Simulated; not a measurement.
# C3H7NSi at 8 levels of theory: results, times and hardware

C3H7NSi (SMILES C[SiH2]C1C=N1) has 12 atoms, and is taken here as neutral and with spin multiplicity 1. A run at the CCSD(T)/def2-TZVPP level (264 basis functions) finished in 2.7 min, on 4 threads of an Arm Neoverse V1. Every run below took under five minutes.

Neighbour distances include: Si–C 1.87 Å, C–N 1.24 to 1.57 Å, C–C 1.45 Å, Si–H 1.49 Å. Single points, run with an electronic-structure code. Each run used 4 threads of an Arm Neoverse V1.

| Method | Basis | Energy (hartree) | Correlation energy (hartree) | HOMO–LUMO gap (eV) | Dipole (D) | Wall time | Notes |
| --- | --- | --- | --- | --- | --- | --- | --- |
| PBE-D4 | def2-TZVPP (264 functions) | −462.40675 | – | 4.73 | 1.31 | 2.6 s | also forces |
| r²SCAN-D4 | def2-TZVPP (264 functions) | −462.64601 | – | 5.21 | 1.38 | 4.9 s | also forces |
| B3LYP-D4 | def2-TZVPP (264 functions) | −462.81587 | – | 6.67 | 1.45 | 4.6 s | also forces |
| PBE0-D4 | def2-TZVPP (264 functions) | −462.44950 | – | 7.17 | – | 2.9 s |  |
| ωB97X-V | def2-TZVPP (264 functions) | −462.67913 | – | 11.88 | – | 8.0 s |  |
| B2PLYP | def2-TZVPP (264 functions) | −462.50094 | – | – | – | 6.0 s | 9 frozen orbitals |
| MP2 | def2-QZVPP (508 functions) | −461.95048 | −0.87447 | – | – | 34 s | 9 frozen orbitals |
| CCSD(T) | def2-TZVPP (264 functions) | −461.96081 | −0.90162 | – | – | 2.7 min | 9 frozen orbitals |

On like hardware and at like settings, r²SCAN-D4/def2-TZVPP took about 1.9 times as long as PBE-D4/def2-TZVPP, and B3LYP-D4/def2-TZVPP about 1.8 times. No ratio to PBE-D4/def2-TZVPP is drawn for the other higher levels, since the runs differ in settings.

The CCSD(T)/def2-TZVPP run was launched with `dft run in.yaml --threads 4 --pin off --events-out ev --progress --plain --max-ram 10444MiB`.

Times are wall-clock times, each measured once on a host shared with other jobs, which makes it rough. The times of the program are those of a development build of December 2026. Unless noted, its times include a search for a lower state from other starts. The results hold for the settings shown, and need not be converged.
